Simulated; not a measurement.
# The cost of calculations on C6H5FO

C6H5FO (SMILES C=Cc1coc(F)c1) has 13 atoms, and is taken here as neutral and with spin multiplicity 1. A run at the CCSD(T)/def2-SVP level (137 basis functions) finished in 84 s, on 2 threads of an Intel Xeon at 2.5 GHz (Skylake/Cascade Lake). Every run below took under five minutes.

Neighbour distances: C–F 1.30 Å, C–O 1.33 to 1.36 Å, C–C 1.34 to 1.45 Å, C–H 1.09 to 1.10 Å. Single points, computed with an electronic-structure code. Hardware for each run: 2 threads of an Intel Xeon at 2.5 GHz (Skylake/Cascade Lake).

| Method | Basis | Energy (hartree) | Correlation energy (hartree) | Wall time | Notes |
| --- | --- | --- | --- | --- | --- |
| MP2 | def2-TZVPP (318 functions) | −405.93831 | −1.41735 | 35 s | 8 frozen orbitals |
| CCSD(T) | def2-SVP (137 functions) | −405.27657 | −1.22560 | 84 s | 8 frozen orbitals |

No ratio is drawn from the two times, since the runs differ in settings.

Another geometry was used too. Neighbour distances: C–F 1.33 Å, C–O 1.34 to 1.35 Å, C–C 1.33 to 1.45 Å, C–H 1.07 to 1.08 Å. Single point, computed with an electronic-structure code. Settings: def2-SVP (137 functions); no search from other starts. r²SCAN-D4 took 4.8 s on 2 threads of an Intel Xeon at 2.5 GHz (Skylake/Cascade Lake). Result: energy −406.13809 hartree, HOMO–LUMO gap 3.90 eV.

The CCSD(T)/def2-SVP run was launched with `dft run input.yaml --threads 2 --pin off --max-ram 5220MiB --events-out events.jsonl --progress --plain --runs-dir runs`.

Times are wall-clock times, each measured once on a shared host, where other jobs can slow it. The times of the program are those of a development build of December 2026. Unless noted, its times include a search for a lower state from other starts. Results belong to these settings; their convergence is not shown here.
